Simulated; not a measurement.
# Bi7: results and run times by method

Bi7 has 7 atoms, and is taken here with a charge of −1 and with spin multiplicity 1. A run at the RPA@PBE/def2-SVPD level (224 basis functions) took 18 s, on 4 threads of an Intel Xeon Platinum 8259CL (Cascade Lake), building on an earlier run.

Neighbour distances: Bi–Bi 2.82 to 3.07 Å. Single points, run with an electronic-structure code. Settings: no search from other starts; core potential; started from an earlier run. Each run used 4 threads of an Intel Xeon Platinum 8259CL (Cascade Lake).

| Method | Basis | Energy (hartree) | Correlation energy (hartree) | HOMO–LUMO gap (eV) | Wall time | Notes |
| --- | --- | --- | --- | --- | --- | --- |
| LDA | def2-SVP (182 functions) | −1500.92617 | – | 0.50 | 1.9 s |  |
| PBE-D4 | def2-SVP (182 functions) | −1503.03291 | – | 0.51 | 3.9 s | also forces |
| r²SCAN-D4 | def2-SVP (182 functions) | −1503.50469 | – | 0.57 | 7.5 s |  |
| BHLYP-D4 | def2-SVP (182 functions) | −1502.00151 | – | 2.60 | 8.5 s |  |
| PBE0-D4 | def2-SVP (182 functions) | −1502.83783 | – | 1.54 | 8.0 s |  |
| PBE-QIDH | def2-SVP (182 functions) | −1500.44771 | – | – | 12 s | 28 frozen orbitals |
| MP2 | def2-SVPD (224 functions) | −1496.05520 | −0.88699 | – | 18 s | 28 frozen orbitals |
| RPA@PBE | def2-SVPD (224 functions) | −1496.34733 | −1.27599 | – | 18 s | 28 frozen orbitals |

No ratio to PBE-D4/def2-SVP is drawn for the higher levels, since the runs differ in settings.

The RPA@PBE/def2-SVPD run was launched with `dft run in.yaml --threads 4 --pin off --events-out ev --progress --plain --max-ram 4787MiB`.

Each time is the wall time of a single run on a shared host, where other jobs can slow it. The times of the program are those of a development build of December 2026. The results hold for the settings shown, and need not be converged.
